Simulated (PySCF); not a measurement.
# How long does PBE0 take for C7H9FO?

C7H9FO (SMILES O=C1CCC1C1CC1F) has 18 atoms, and is taken here as neutral and with spin multiplicity 1. An NMR calculation at the PBE0/pcSseg-1 level (198 basis functions) finished in 40 s in PySCF, on 1 thread of an Intel Xeon Platinum 8488C (Sapphire Rapids).

Neighbour distances: C–F 1.36 Å, C–O 1.20 Å, C–C 1.49 to 1.55 Å, C–H 1.08 to 1.09 Å. NMR calculations with field gradients, run with PySCF 2.14.0 (with in-house routines). Settings: pcSseg-1 (198 functions); density fitting. Each one ran with 1 thread of an Intel Xeon Platinum 8488C (Sapphire Rapids).
- B97-2: 39 s; mean C shielding 122.4 ppm, mean H shielding 29.58 ppm, HOMO–LUMO gap 6.02 eV
- PBE0: 40 s; mean C shielding 122.4 ppm, mean H shielding 29.47 ppm, HOMO–LUMO gap 6.37 eV

No cost ratio is given, since the runs differ in settings.

Each time is the wall time of a single run on a host shared with other jobs, which makes it rough. Results belong to these settings; their convergence is not shown here.
